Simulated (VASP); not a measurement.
# How long does r²SCAN take for CsVCoN3?

The system is a crystal of composition CsVCoN3. A run at the r²SCAN level (6 atoms, 8×8×4 k mesh) took 85 min in VASP, with 1 MPI rank on an Intel Xeon.

Cell: 6 atoms, space group P4/mmm, edges of 3.889, 3.889 and 7.538 Å, angles of 90°, 19.00 Å³ per atom. Single points with forces, stress and populations, computed with VASP 6.6.1. Settings: an 8×8×4 k mesh; spin-polarised.
- PBE (plane waves to 520 eV with PAW (Co, Cs_sv, N, V_sv); also fields on a grid): 61 min with 1 MPI rank on an Intel Xeon Platinum 8259CL (Cascade Lake); no gap, pressure −3.2 GPa, net moment 0.66 μB
- r²SCAN (plane waves to 660 eV with PAW (Co, Cs_sv, N, V_sv)): 85 min with 1 MPI rank on an Intel Xeon; no gap, pressure −2.1 GPa, net moment 1.60 μB

No cost ratio is given, since the runs differ in hardware and settings. The time of r²SCAN includes a first step with PBE, which took 26 min.

Each step of the r²SCAN run was launched with `mpirun -np 1 vasp_std > vasp.out`.

Times are wall-clock times, each measured once on a shared host, where other jobs can slow it. Results belong to these settings; their convergence is not shown here.
